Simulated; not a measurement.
# How long does r²SCAN take for Fe2Pt?

The system is a crystal of composition Fe2Pt. A run at the r²SCAN level (3 atoms, 12×12×18 k mesh) took 3.9 min, on 1 thread of an Intel Xeon Platinum 8223CL (Skylake/Cascade Lake). Every run below took under five minutes.

Cell: 3 atoms, space group P-3m1, edges of 4.185, 4.185 and 2.648 Å, angles of 90°, 90° and 120°, 13.39 Å³ per atom. Single points with forces, stress, bands on a path, DOS, Bader charges, populations and fields on a grid, computed with an electronic-structure code. Settings: a 12×12×18 k mesh; spin-polarised. Each run used 1 thread of an Intel Xeon Platinum 8223CL (Skylake/Cascade Lake).
- PBE (plane waves to 420 eV with PAW; started from an earlier run): 1.7 min; no gap, pressure 0.0 GPa, largest force 0.004 eV/Å, net moment 5.91 μB
- r²SCAN (plane waves to 500 eV with PAW): 3.9 min; no gap, pressure −1.7 GPa, largest force 0.253 eV/Å, net moment 6.32 μB

No ratio is drawn from the two times, since the runs differ in settings.

The r²SCAN run was launched with `dft run input.yaml --threads 1 --pin off --max-ram 2560MiB --backend cpu --events-out ev --progress --plain --runs-dir out`.

Each time is the wall time of a single run on a shared host, where other jobs can slow it. The times of the program are those of a development build of December 2026. With spin, its times can include a search for a lower state. Some runs may not have reached the lowest state. The results hold for the settings shown, and need not be converged.
